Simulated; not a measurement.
# The cost of calculations on GaSnH5Te2O

GaSnH5Te2O has 10 atoms, and is taken here with a charge of +1 and with spin multiplicity 2. A run at the CCSD(T)/def2-TZVPP level (299 basis functions) needed 2.2 min, on one NVIDIA H100 GPU and 2 threads of an AMD EPYC 7R13 (Zen 3). Every run below took under five minutes.

Neighbour distances include: Ga–Te 2.52 to 2.53 Å, Sn–O 1.96 Å, Ga–O 1.77 Å, Te–H 1.66 Å. Single points, computed with an electronic-structure code. Settings: unrestricted; core potential. Each run used one NVIDIA H100 GPU and 2 threads of an AMD EPYC 7R13 (Zen 3).

| Method | Basis | Energy (hartree) | Correlation energy (hartree) | Wall time | Notes |
| --- | --- | --- | --- | --- | --- |
| PBE-D4 | def2-TZVPP (299 functions) | −2752.88935 | – | 5.5 s |  |
| r²SCAN-D4 | def2-TZVPP (299 functions) | −2753.51681 | – | 6.5 s |  |
| B3LYP-D4 | def2-TZVPP (299 functions) | −2753.58887 | – | 4.8 s |  |
| PBE0-D4 | def2-TZVPP (299 functions) | −2752.96420 | – | 5.0 s |  |
| ωB97M-V | def2-TZVPP (299 functions) | −2753.00840 | – | 12 s |  |
| B2PLYP | def2-TZVPP (299 functions) | −2752.28356 | – | 6.0 s | 22 frozen orbitals |
| MP2 | def2-QZVPP (542 functions) | −2750.76948 | −2.48943 | 13 s | 22 frozen orbitals |
| CCSD(T) | def2-TZVPP (299 functions) | −2749.94099 | −1.71077 | 2.2 min | 22 frozen orbitals |

No ratio to PBE-D4/def2-TZVPP is drawn for the higher levels, because of different settings or searches for a lower state.

The CCSD(T)/def2-TZVPP run was launched with `dft run in.yaml --threads 2 --pin off --events-out ev --progress --plain --max-ram 20480MiB --backend cuda --devices 0, --max-vram 18GiB`.

Each time is the wall time of a single run on a shared host, where other jobs can slow it. Other jobs may have used the GPU too. The times of the program are those of a development build of December 2026. Unless noted, its times include a search for a lower state from other starts. Results belong to these settings; their convergence is not shown here.
